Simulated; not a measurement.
# C4Cl4Cu4O4: results and run times by method

C4Cl4Cu4O4 has 16 atoms, and is taken here with a charge of +1 and with spin multiplicity 2. A run at the PBE0-D4/def2-TZVP level (576 basis functions) took 18 s, on one NVIDIA H100 GPU and 2 threads of an AMD EPYC 7R13 (Zen 3). Every run below took under a minute.

Neighbour distances: Cu–Cu 3.15 Å, Cu–Cl 2.40 Å, Cu–C 1.81 Å, C–O 1.14 Å. Single points, computed with an electronic-structure code. Settings: def2-TZVP (576 functions); unrestricted; no search from other starts; density fitting. Each run used one NVIDIA H100 GPU and 2 threads of an AMD EPYC 7R13 (Zen 3).
- PBE-D4 (started from an earlier run): 12 s; energy −8854.44809 hartree
- LC-ωPBE (started from an earlier run): 29 s; energy −8854.90007 hartree
- PBE0-D4: 18 s; energy −8854.50450 hartree

No ratio to PBE-D4 is drawn for LC-ωPBE or PBE0-D4, because of different settings or a start from an earlier run.

The PBE0-D4 run was launched with `dft run in.yaml --threads 2 --pin off --events-out ev --progress --plain --max-ram 32768MiB --backend cuda --devices 0, --max-vram 18GiB`.

Times are wall-clock times, each measured once on a shared host, where other jobs can slow it. Other jobs may have used the GPU too. The program was a development build of December 2026, and later builds may differ in speed. The results hold for the settings shown, and need not be converged.
